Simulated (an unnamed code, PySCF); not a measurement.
# What CCSD(T) cost for BSiNH4F2

BSiNH4F2 (SMILES FB(F)N[SiH3]) has 9 atoms, and is taken here as neutral and with spin multiplicity 1. A run at the CCSD(T)/def2-TZVPP level (222 basis functions) took 2.9 min in the unnamed code, on 2 threads of an Arm Neoverse V2.

Neighbour distances include: Si–N 1.75 Å, B–F 1.33 Å, B–N 1.40 Å, Si–H 1.48 Å. Single points, computed with the unnamed code. Hardware for each run: 2 threads of an Arm Neoverse V2.

| Method | Basis | Energy (hartree) | Correlation energy (hartree) | HOMO–LUMO gap (eV) | Dipole (D) | Wall time | Notes |
| --- | --- | --- | --- | --- | --- | --- | --- |
| LDA | def2-TZVPP (222 functions) | −568.33278 | – | 6.23 | – | 1.4 s |  |
| BLYP-D4 | def2-TZVPP (222 functions) | −571.47162 | – | 6.28 | – | 2.5 s |  |
| B97M-V | def2-TZVPP (222 functions) | −571.36621 | – | 6.89 | – | 11 s |  |
| r²SCAN-D4 | def2-TZVPP (222 functions) | −571.35575 | – | 7.14 | 2.08 | 6.0 s | also forces |
| HSE06-D4 | def2-TZVPP (222 functions) | −571.08036 | – | 7.77 | – | 3.8 s |  |
| PBE0-D4 | def2-TZVPP (222 functions) | −571.09990 | – | 8.54 | – | 3.4 s |  |
| ωB97X-V | def2-TZVPP (222 functions) | −571.37326 | – | 12.87 | – | 10 s |  |
| PBE-QIDH | def2-TZVPP (222 functions) | −570.98095 | – | – | – | 6.5 s | 9 frozen orbitals |
| MP2 | def2-QZVPP (418 functions) | −570.63670 | −1.00016 | – | – | 23 s | 9 frozen orbitals |
| RPA@PBE | def2-TZVPP (222 functions) | −571.01610 | −1.46413 | – | – | 5.5 s | 9 frozen orbitals |
| CCSD(T) | def2-TZVPP (222 functions) | −570.59470 | −0.98019 | – | – | 2.9 min | 9 frozen orbitals |

With matching settings and hardware, PBE-QIDH/def2-TZVPP took about 4.5 times as long as LDA/def2-TZVPP, RPA@PBE/def2-TZVPP about 3.8 times and CCSD(T)/def2-TZVPP about 120 times. No ratio to LDA/def2-TZVPP is drawn for r²SCAN-D4/def2-TZVPP or MP2/def2-QZVPP, since the runs differ in settings.

Another geometry was used too. Neighbour distances include: Si–N 1.74 Å, B–F 1.33 Å, B–N 1.40 Å, Si–H 1.48 to 1.49 Å. Single points, computed with PySCF 2.14.0. Settings: def2-TZVPP (222 functions); density fitting. Each one ran with 2 threads of an Intel Xeon 6975P-C (Granite Rapids).

| Method | Energy (hartree) | Correlation energy (hartree) | HOMO–LUMO gap (eV) | Dipole (D) | Notes |
| --- | --- | --- | --- | --- | --- |
| PBE-D4 | −571.05864 | – | 6.32 | 2.05 |  |
| r²SCAN-D4 | −571.35572 | – | 7.14 | 2.07 |  |
| B3LYP-D4 | −571.55028 | – | 8.05 | 2.13 |  |
| B2PLYP | −571.22013 | – | – | – | 9 frozen orbitals |
| MP2 | −570.53494 | −0.92066 | – | – | 9 frozen orbitals |
| CCSD(T) | −570.59520 | −0.98091 | – | – | 9 frozen orbitals |

MP2 gives 94 % of the correlation energy of CCSD(T).

The CCSD(T)/def2-TZVPP (unnamed code) run was launched with `dft run in.yaml --threads 2 --pin off --events-out ev --progress --plain --max-ram 4352MiB`.

Each time is the wall time of a single run on a host shared with other jobs, which makes it rough. The unnamed code was a development build of December 2026, and later builds may differ in speed. Unless noted, its times include a search for a lower state from other starts. Results belong to these settings; their convergence is not shown here.
